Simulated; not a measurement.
# AlSi2HF: results and run times by method

AlSi2HF (SMILES [F][Al]1[Si]=[SiH]1) has 5 atoms, and is taken here as neutral and with spin multiplicity 2. A run at the CCSD(T)/def2-SVP level (73 basis functions) took 5.4 s, on 1 thread of an Intel Xeon 6975P-C (Granite Rapids). Every run below took under a minute.

Neighbour distances: Si–Si 2.24 Å, Al–Si 2.37 to 2.39 Å, Al–F 1.68 Å, Si–H 1.51 Å. Single points, computed with an electronic-structure code. Settings: unrestricted. Each run used 1 thread of an Intel Xeon 6975P-C (Granite Rapids).
- PBE0 (def2-TZVPD, 178 functions; also forces): 11 s; energy −921.48200 hartree, dipole 1.29 D
- MP2 (def2-TZVPP, 171 functions; 16 frozen orbitals): 12 s; energy −920.38995 hartree, correlation energy −0.52555 hartree
- CCSD(T) (def2-SVP, 73 functions; 16 frozen orbitals): 5.4 s; energy −919.90868 hartree, correlation energy −0.45957 hartree

No ratio to PBE0/def2-TZVPD is drawn for MP2/def2-TZVPP or CCSD(T)/def2-SVP, since the runs differ in settings. ⟨S²⟩ of the unrestricted determinant reaches 0.91, against 0.75 for a pure spin state.

Another geometry was used too. Neighbour distances: Si–Si 2.33 Å, Al–Si 2.41 to 2.48 Å, Al–F 1.69 Å, Si–H 1.52 Å. Single point, computed with an electronic-structure code. Settings: def2-SVP (73 functions); unrestricted; no search from other starts. r²SCAN-D4 took 2.6 s on 1 thread of an Intel Xeon 6975P-C (Granite Rapids). Result: energy −921.39029 hartree.

The CCSD(T)/def2-SVP run was launched with `dft run input.yaml --threads 1 --pin off --max-ram 2610MiB --events-out events.jsonl --progress --plain --runs-dir runs`.

Each time is the wall time of a single run on a shared host, where other jobs can slow it. The program was a development build of December 2026, and later builds may differ in speed. Unless noted, its times include a search for a lower state from other starts. Results belong to these settings; their convergence is not shown here.
